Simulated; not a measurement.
# The cost of calculations on Ge2HO

Ge2HO has 4 atoms, and is taken here with a charge of +1 and with spin multiplicity 1. A run at the CCSDT(Q)/cc-pVDZ level (73 basis functions) finished in 35 s, on 1 thread of an Arm Neoverse V2.

Neighbour distances: Ge–O 1.74 to 1.80 Å, Ge–H 1.61 Å. Single points, computed with an electronic-structure code. Settings: cc-pVDZ (73 functions). Hardware for each run: 1 thread of an Arm Neoverse V2.

| Method | Energy (hartree) | Correlation energy (hartree) | Wall time | Notes |
| --- | --- | --- | --- | --- |
| PBE | −4228.81123 | – | 4.4 s | unrestricted |
| r²SCAN | −4229.44397 | – | 13 s | unrestricted; also forces |
| HF | −4225.88465 | – | 9.5 s | unrestricted |
| B3LYP | −4229.60837 | – | 4.8 s | unrestricted |
| BHLYP | −4229.43851 | – | 4.5 s | unrestricted |
| ωB97X-V | −4229.09580 | – | 14 s | unrestricted |
| B2PLYP | −4228.62686 | – | 8.0 s | 29 frozen orbitals; unrestricted |
| MP2 | −4226.20437 | −0.31972 | 9.0 s | 29 frozen orbitals; unrestricted |
| RPA@PBE | −4226.36492 | −0.53973 | 7.5 s | 29 frozen orbitals; unrestricted |
| MRCISD+Q(8,8) | −4226.24161 | – | 23 s | frozen core |
| CCSD(T) | −4226.24221 | −0.35758 | 4.9 s | 29 frozen orbitals; also forces |
| BCCD(T) | −4226.24257 | −0.35793 | 31 s | 29 frozen orbitals; unrestricted |
| CCSDT(Q) | −4226.24475 | −0.36011 | 35 s | 29 frozen orbitals |

On like hardware and at like settings, CCSDT(Q) took about 1.5 times as long as MRCISD+Q(8,8). No ratio to MRCISD+Q(8,8) is drawn for CCSD(T) or BCCD(T), since the runs differ in settings. CCSDT(Q) lies 2.54 millihartree below CCSD(T).

The CCSDT(Q) run was launched with `dft run in.yaml --threads 1 --pin off --events-out ev --progress --plain --max-ram 2393MiB`.

Each time is the wall time of a single run on a host shared with other jobs, which makes it rough. The program was a development build of December 2026, and later builds may differ in speed. Unless noted, its times include a search for a lower state from other starts. The results hold for the settings shown, and need not be converged.
